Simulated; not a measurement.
# Si3H6: results and run times by method

Si3H6 (SMILES [SiH][SiH2][SiH3]) has 9 atoms, and is taken here as neutral and with spin multiplicity 1. A geometry optimisation at the PBE0-D4/def2-TZVP level (147 basis functions) finished in 57 s, on 2 threads of an Arm Neoverse N1. Every run below took under a minute.

Neighbour distances: Si–Si 2.29 to 2.31 Å, Si–H 1.46 to 1.50 Å. Single points, run with an electronic-structure code. Each one ran with 2 threads of an Arm Neoverse V2.

| Method | Basis | Energy (hartree) | Wall time | Notes |
| --- | --- | --- | --- | --- |
| r²SCAN-D4 | def2-SVP (84 functions) | −871.63417 | 1.2 s | no search from other starts |
| HF | STO-3G (33 functions) | −860.23642 | 0.10 s |  |

No ratio is drawn from the two times, since the runs differ in settings.

Neighbour distances at the start: Si–Si 2.28 to 2.40 Å, Si–H 1.49 to 1.54 Å. Geometry optimisation, run with an electronic-structure code. Settings: def2-TZVP (147 functions). PBE0-D4 took 57 s on 2 threads of an Arm Neoverse N1. Result: energy −871.68146 hartree, dipole 1.26 D.

The PBE0-D4/def2-TZVP run was launched with `dft run in.yaml --threads 2 --pin off --events-out ev --progress --plain --max-ram 4352MiB`.

Each time is the wall time of a single run on a host shared with other jobs, which makes it rough. The program was a development build of December 2026, and later builds may differ in speed. Unless noted, its times include a search for a lower state from other starts. The results hold for the settings shown, and need not be converged.
